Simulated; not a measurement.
# C6H4FN: results and run times by method

C6H4FN (SMILES N#CC1=CC(F)C=C1) has 12 atoms, and is taken here as neutral and with spin multiplicity 1. A run at the CCSD(T)/def2-SVP level (132 basis functions) took 23 s, on 4 threads of an Arm Neoverse V1.

Neighbour distances: C–F 1.37 Å, C–N 1.17 Å, C–C 1.35 to 1.51 Å, C–H 1.09 to 1.12 Å. Single points, computed with an electronic-structure code. Hardware for each run: 4 threads of an Arm Neoverse V1.

| Method | Basis | Energy (hartree) | Correlation energy (hartree) | Wall time | Notes |
| --- | --- | --- | --- | --- | --- |
| MP2 | def2-TZVPP (304 functions) | −384.87396 | −1.36298 | 7.5 s | 8 frozen orbitals |
| CCSD(T) | def2-SVP (132 functions) | −384.25698 | −1.18995 | 23 s | 8 frozen orbitals |

No ratio is drawn from the two times, since the runs differ in settings.

Another geometry was used too. Neighbour distances: C–F 1.37 Å, C–N 1.15 Å, C–C 1.33 to 1.50 Å, C–H 1.07 to 1.10 Å. Single point, computed with an electronic-structure code. Settings: def2-SVP (132 functions); no search from other starts. r²SCAN-D4 took 1.6 s on 4 threads of an Arm Neoverse V1. Result: energy −385.06887 hartree.

The CCSD(T)/def2-SVP run was launched with `dft run input.yaml --threads 4 --pin off --max-ram 7830MiB --events-out events.jsonl --progress --plain --runs-dir runs`.

Each time is the wall time of a single run on a shared host, where other jobs can slow it. The times of the program are those of a development build of December 2026. Unless noted, its times include a search for a lower state from other starts. The results hold for the settings shown, and need not be converged.
